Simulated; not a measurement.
# What LDA and CCSD(T) cost for ZrI2F2

ZrI2F2 (SMILES [F][Zr]([F])([I])[I]) has 5 atoms, and is taken here as neutral and with spin multiplicity 1. A run at the CCSD(T)/def2-TZVPP level (218 basis functions) took 86 s, on 4 threads of an Intel Xeon 6975P-C (Granite Rapids). Every run below took under five minutes.

Neighbour distances: Zr–I 2.70 Å, Zr–F 1.88 Å. Single points, run with an electronic-structure code. Settings: core potential. Each one ran with 4 threads of an Intel Xeon 6975P-C (Granite Rapids).

| Method | Basis | Energy (hartree) | Correlation energy (hartree) | HOMO–LUMO gap (eV) | Dipole (D) | Wall time | Notes |
| --- | --- | --- | --- | --- | --- | --- | --- |
| LDA | def2-TZVPP (218 functions) | −840.37745 | – | 3.65 | – | 1.9 s |  |
| BLYP-D4 | def2-TZVPP (218 functions) | −842.43834 | – | 3.65 | – | 1.4 s |  |
| B97M-V | def2-TZVPP (218 functions) | −842.47919 | – | 4.16 | – | 4.1 s |  |
| r²SCAN-D4 | def2-TZVPP (218 functions) | −842.75529 | – | 4.11 | 0.25 | 2.5 s | also forces |
| HSE06-D4 | def2-TZVPP (218 functions) | −842.38799 | – | 4.73 | – | 2.5 s |  |
| PBE0-D4 | def2-TZVPP (218 functions) | −842.39996 | – | 5.49 | – | 2.0 s |  |
| ωB97X-V | def2-TZVPP (218 functions) | −842.44393 | – | 9.64 | – | 5.5 s |  |
| B2PLYP | def2-TZVPP (218 functions) | −842.05406 | – | – | – | 4.1 s | 10 frozen orbitals |
| MP2 | def2-QZVPP (359 functions) | −841.44342 | −2.27860 | – | – | 7.5 s | 10 frozen orbitals |
| RPA@PBE | def2-TZVPP (218 functions) | −841.52885 | −2.46595 | – | – | 3.7 s | 10 frozen orbitals |
| CCSD(T) | def2-TZVPP (218 functions) | −840.96941 | −1.82095 | – | – | 86 s | 10 frozen orbitals |

On like hardware and at like settings, B2PLYP/def2-TZVPP took about 2.2 times as long as LDA/def2-TZVPP, RPA@PBE/def2-TZVPP about 2.0 times and CCSD(T)/def2-TZVPP about 46 times. No ratio to LDA/def2-TZVPP is drawn for r²SCAN-D4/def2-TZVPP or MP2/def2-QZVPP, since the runs differ in settings.

The CCSD(T)/def2-TZVPP run was launched with `dft run in.yaml --threads 4 --pin off --events-out ev --progress --plain --max-ram 10444MiB`.

Each time is the wall time of a single run on a host shared with other jobs, which makes it rough. The program was a development build of December 2026, and later builds may differ in speed. Unless noted, its times include a search for a lower state from other starts. The results hold for the settings shown, and need not be converged.
